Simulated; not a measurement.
# In2BAs3: results and run times by method

The system is a crystal of composition In2BAs3. A run at the HSE06 level (6 atoms, 4×4×4 k mesh) needed 8.6 min, on 4 threads of an Intel Xeon at 2.5 GHz (Skylake/Cascade Lake).

Cell: 6 atoms, space group Imm2, edges of 6.930 Å, angles of 147°, 60.8° and 130.5°, 22.79 Å³ per atom. Single points with forces, stress and bands on a path, computed with an electronic-structure code. Settings: no spin polarisation. Each one ran with 4 threads of an Intel Xeon at 2.5 GHz (Skylake/Cascade Lake).

| Method | Basis | k mesh | Gap (eV) | Pressure (GPa) | Largest force (eV/Å) | Wall time | Notes |
| --- | --- | --- | --- | --- | --- | --- | --- |
| PBE | PAW, 420 eV | 8×8×8 | 0.03 | 2.0 | 0.210 | 47 s | also fields on a grid |
| r²SCAN | PAW, 500 eV | 8×8×8 | 0.16 | 0.0 | 0.001 | 51 s |  |
| HSE06 | PAW, 420 eV | 4×4×4 | 0.52 | −0.4 | 0.106 | 8.6 min |  |

No ratio to PBE is drawn for r²SCAN or HSE06, since the runs differ in settings.

Starting cell: 6 atoms, space group Imm2, edges of 6.995 Å, angles of 147°, 60.8° and 130.5°, 23.45 Å³ per atom. Relaxation of cell and atoms, run with an electronic-structure code. Settings: plane waves to 500 eV with PAW; an 8×8×8 k mesh; no spin polarisation. r²SCAN took 4.3 min on 4 threads of an Intel Xeon at 2.5 GHz (Skylake/Cascade Lake). Result: relaxed volume 22.79 Å³/atom, gap 0.16 eV.

The HSE06 run was launched with `dft run input.yaml --threads 4 --pin off --max-ram 6451MiB --backend cpu --events-out ev --progress --plain --runs-dir out`.

Times are wall-clock times, each measured once on a shared host, where other jobs can slow it. The program was a development build of December 2026, and later builds may differ in speed. Gaps are read on the k mesh, which can miss the band edges. The results hold for the settings shown, and need not be converged.
